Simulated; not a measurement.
# C2H6ClSi: results and run times by method

C2H6ClSi (SMILES CC[SiH+]Cl) has 10 atoms, and is taken here with a charge of +1 and with spin multiplicity 1. A run at the CCSD(T)/def2-SVP level (94 basis functions) needed 4.5 s, on 2 threads of an Arm Neoverse V1.

Neighbour distances include: Si–Cl 1.99 Å, Si–C 1.83 Å, C–C 1.54 Å, Si–H 1.48 Å. Single points, run with an electronic-structure code. Each one ran with 2 threads of an Arm Neoverse V1.
- PBE0 (def2-TZVPD, 217 functions; also forces): 8.1 s; energy −828.93960 hartree, HOMO–LUMO gap 6.00 eV
- MP2 (def2-TZVPP, 230 functions; 12 frozen orbitals): 4.8 s; energy −828.11997 hartree, correlation energy −0.63515 hartree
- CCSD(T) (def2-SVP, 94 functions; 12 frozen orbitals): 4.5 s; energy −827.70249 hartree, correlation energy −0.56923 hartree

No ratio to PBE0/def2-TZVPD is drawn for MP2/def2-TZVPP or CCSD(T)/def2-SVP, since the runs differ in settings.

Another geometry was used too. Neighbour distances include: Si–Cl 1.95 Å, Si–C 1.89 Å, C–C 1.55 Å, Si–H 1.45 Å. Single point, computed with an electronic-structure code. Settings: def2-SVP (94 functions); no search from other starts. r²SCAN-D4 took 1.9 s on 2 threads of an Arm Neoverse V1. Result: energy −828.84933 hartree.

The CCSD(T)/def2-SVP run was launched with `dft run input.yaml --threads 2 --pin off --max-ram 4350MiB --events-out events.jsonl --progress --plain --runs-dir runs`.

Each time is the wall time of a single run on a host shared with other jobs, which makes it rough. The program was a development build of December 2026, and later builds may differ in speed. Unless noted, its times include a search for a lower state from other starts. The results hold for the settings shown, and need not be converged.
